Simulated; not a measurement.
# The cost of calculations on C2H8AlNSi

C2H8AlNSi (SMILES [CH3][Al]1[CH2][N]1[SiH3]) has 13 atoms, and is taken here as neutral and with spin multiplicity 1. A run at the CCSD(T)/def2-TZVPP level (289 basis functions) took 3.8 min, on 4 threads of an Arm Neoverse V1. Every run below took under five minutes.

Neighbour distances include: Si–N 1.70 Å, Al–N 1.75 Å, Al–C 1.90 to 1.93 Å, C–N 1.53 Å. Single points, computed with an electronic-structure code. Each one ran with 4 threads of an Arm Neoverse V1.

| Method | Basis | Energy (hartree) | Correlation energy (hartree) | HOMO–LUMO gap (eV) | Dipole (D) | Wall time | Notes |
| --- | --- | --- | --- | --- | --- | --- | --- |
| LDA | def2-TZVPP (289 functions) | −664.32711 | – | 3.92 | – | 1.7 s |  |
| BLYP-D4 | def2-TZVPP (289 functions) | −667.71743 | – | 3.92 | – | 2.7 s |  |
| B97M-V | def2-TZVPP (289 functions) | −667.62445 | – | 4.40 | – | 12 s |  |
| r²SCAN-D4 | def2-TZVPP (289 functions) | −667.62959 | – | 4.59 | 3.32 | 6.5 s | also forces |
| HSE06-D4 | def2-TZVPP (289 functions) | −667.34563 | – | 5.23 | – | 4.3 s |  |
| PBE0-D4 | def2-TZVPP (289 functions) | −667.36674 | – | 5.99 | – | 4.1 s |  |
| r²SCANh-D4 | def2-TZVPP (289 functions) | −667.62001 | – | 5.31 | – | 7.0 s |  |
| B2PLYP | def2-TZVPP (289 functions) | −667.40455 | – | – | – | 7.5 s | 13 frozen orbitals |
| MP2 | def2-QZVPP (551 functions) | −666.58389 | −0.80655 | – | – | 40 s | 13 frozen orbitals |
| RPA@PBE | def2-TZVPP (289 functions) | −666.99487 | −1.30111 | – | – | 9.5 s | 13 frozen orbitals |
| CCSD(T) | def2-TZVPP (289 functions) | −666.59343 | −0.83897 | – | – | 3.8 min | 13 frozen orbitals |

At the same numerical settings on the same kind of machine, B2PLYP/def2-TZVPP took about 4.4 times as long as LDA/def2-TZVPP, RPA@PBE/def2-TZVPP about 5.6 times and CCSD(T)/def2-TZVPP about 130 times. No ratio to LDA/def2-TZVPP is drawn for r²SCAN-D4/def2-TZVPP or MP2/def2-QZVPP, since the runs differ in settings.

The CCSD(T)/def2-TZVPP run was launched with `dft run in.yaml --threads 4 --pin off --events-out ev --progress --plain --max-ram 10444MiB`.

Times are wall-clock times, each measured once on a shared host, where other jobs can slow it. The times of the program are those of a development build of December 2026. Unless noted, its times include a search for a lower state from other starts. The results hold for the settings shown, and need not be converged.
